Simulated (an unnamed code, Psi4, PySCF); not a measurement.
# The cost of calculations on BSiNH6

BSiNH6 (SMILES BN[SiH3]) has 9 atoms, and is taken here as neutral and with spin multiplicity 1. A run at the CCSD(T)/def2-TZVPP level (188 basis functions) finished in 13 s in the unnamed code, on 4 threads of an Arm Neoverse V2.

Neighbour distances include: Si–N 1.75 Å, B–N 1.40 Å, Si–H 1.48 to 1.49 Å, N–H 1.01 Å. Single points, computed with the unnamed code. Each run used 4 threads of an Arm Neoverse V2.

| Method | Basis | Energy (hartree) | Correlation energy (hartree) | HOMO–LUMO gap (eV) | Dipole (D) | Wall time | Notes |
| --- | --- | --- | --- | --- | --- | --- | --- |
| BLYP-D4 | def2-TZVPP (188 functions) | −372.75372 | – | 6.11 | – | 0.90 s |  |
| revPBE-D4 | def2-TZVPP (188 functions) | −372.71121 | – | 6.15 | – | 0.85 s |  |
| B97M-V | def2-TZVPP (188 functions) | −372.71196 | – | 6.70 | – | 3.7 s |  |
| r²SCAN-D4 | def2-TZVPP (188 functions) | −372.70652 | – | 6.75 | 1.42 | 1.9 s | also forces |
| CAM-B3LYP-D4 | def2-TZVPP (188 functions) | −372.75605 | – | 10.78 | – | 1.2 s |  |
| HSE06-D4 | def2-TZVPP (188 functions) | −372.54710 | – | 7.57 | – | 1.1 s |  |
| PBE0-D4 | def2-TZVPP (188 functions) | −372.55945 | – | 8.35 | – | 1.0 s |  |
| PBE-QIDH | def2-TZVPP (188 functions) | −372.46178 | – | – | – | 1.6 s | 7 frozen orbitals |
| MP2 | def2-QZVPP (364 functions) | −372.14642 | −0.47641 | – | – | 6.0 s | 7 frozen orbitals |
| RPA@PBE | def2-TZVPP (188 functions) | −372.42509 | −0.80607 | – | – | 1.8 s | 7 frozen orbitals |
| CCSD(T) | def2-TZVPP (188 functions) | −372.16038 | −0.50392 | – | – | 13 s | 7 frozen orbitals |

On like hardware and at like settings, PBE-QIDH/def2-TZVPP took about 0.43 times as long as B97M-V/def2-TZVPP, RPA@PBE/def2-TZVPP about 0.47 times and CCSD(T)/def2-TZVPP about 3.4 times. A ratio under one can come from fewer iterations or a quieter host. No ratio to B97M-V/def2-TZVPP is drawn for MP2/def2-QZVPP, since the runs differ in settings.

Neighbour distances include: Si–N 1.75 Å, B–N 1.40 Å, Si–H 1.48 to 1.49 Å, N–H 1.01 Å. Single points, computed with PySCF 2.14.0. Settings: def2-TZVPP (188 functions); density fitting. Each run used 2 threads of an Intel Xeon 6975P-C (Granite Rapids).

| Method | Energy (hartree) | Correlation energy (hartree) | HOMO–LUMO gap (eV) | Dipole (D) | Notes |
| --- | --- | --- | --- | --- | --- |
| PBE-D4 | −372.51405 | – | 6.11 | 1.48 |  |
| r²SCAN-D4 | −372.70658 | – | 6.75 | 1.42 |  |
| B3LYP-D4 | −372.83126 | – | 7.89 | 1.39 |  |
| PBE-QIDH | −372.46173 | – | – | – | 7 frozen orbitals |
| MP2 | −372.10185 | −0.44543 | – | – | 7 frozen orbitals |
| CCSD(T) | −372.16073 | −0.50431 | – | – | 7 frozen orbitals |

MP2 gives 88 % of the correlation energy of CCSD(T).

Neighbour distances include: Si–N 1.75 Å, B–N 1.40 Å, Si–H 1.48 to 1.49 Å, N–H 1.01 Å. Single points, run with Psi4 1.11. Settings: density fitting.

| Method | Basis | Energy (hartree) | Correlation energy (hartree) | HOMO–LUMO gap (eV) | Dipole (D) | Hardware | Notes |
| --- | --- | --- | --- | --- | --- | --- | --- |
| PBE-D4 | def2-TZVPP (188 functions) | −372.51405 | – | 6.11 | 1.48 | 2 threads, Intel Xeon at 2.5 GHz (Skylake/Cascade Lake) |  |
| r²SCAN-D4 | def2-TZVPP (188 functions) | −372.70657 | – | 6.75 | 1.42 | 2 threads, AMD EPYC 7R43 (Zen 3) |  |
| B3LYP-D4 | def2-TZVPP (188 functions) | −372.83126 | – | 7.89 | 1.39 | 2 threads, Intel Xeon at 2.5 GHz (Skylake/Cascade Lake) |  |
| MP2 | def2-QZVPP (364 functions) | −372.14619 | −0.47625 | – | – | 2 threads, Intel Xeon at 2.5 GHz (Skylake/Cascade Lake) | 7 frozen orbitals; density fitting for correlation |
| CCSD(T) | def2-TZVPP (188 functions) | −372.16073 | −0.50432 | – | – | 2 threads, Intel Xeon at 2.5 GHz (Skylake/Cascade Lake) | 7 frozen orbitals; density fitting for correlation |

No ratio to PBE-D4/def2-TZVPP is drawn for the higher levels, since the runs differ in hardware or settings.

The CCSD(T)/def2-TZVPP (unnamed code) run was launched with `dft run in.yaml --threads 4 --pin off --events-out ev --progress --plain --max-ram 10444MiB`.

Each time is the wall time of a single run on a host shared with other jobs, which makes it rough. The times of the unnamed code are those of a development build of December 2026. Unless noted, its times include a search for a lower state from other starts. The results hold for the settings shown, and need not be converged.
